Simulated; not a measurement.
# What PBEsol and r²SCAN cost for LaNi4B

The system is a periodic cell of composition LaNi4B. A run at the r²SCAN level (36 atoms, 3×3×3 k mesh) finished in 37 s, on 8 threads of an Arm Neoverse V1. Every run below took under a minute.

Cell: 36 atoms, space group P6/mmm, edges of 8.546 Å, angles of 61.3°, 12.61 Å³ per atom. Single point with forces and stress, computed with an electronic-structure code. Settings: plane waves to 420 eV with PAW; a 3×3×3 k mesh; no spin polarisation. PBEsol took 14 s on 8 threads of an Arm Neoverse V1. Result: no gap, pressure −0.1 GPa, largest force 0.016 eV/Å.

Another cell: 36 atoms, space group P6/mmm, edges of 8.589 Å, angles of 61.6°, 12.88 Å³ per atom. Single point with forces and stress, computed with an electronic-structure code. Settings: plane waves to 500 eV with PAW; a 3×3×3 k mesh; no spin polarisation. r²SCAN took 37 s on 8 threads of an Arm Neoverse V1. Result: no gap, pressure −0.1 GPa, largest force 0.018 eV/Å.

The r²SCAN run was launched with `dft run input.yaml --threads 8 --pin off --max-ram 14336MiB --backend cpu --events-out ev --progress --plain --runs-dir out`.

Times are wall-clock times, each measured once on a shared host, where other jobs can slow it. The program was a development build of December 2026, and later builds may differ in speed. Results belong to these settings; their convergence is not shown here.
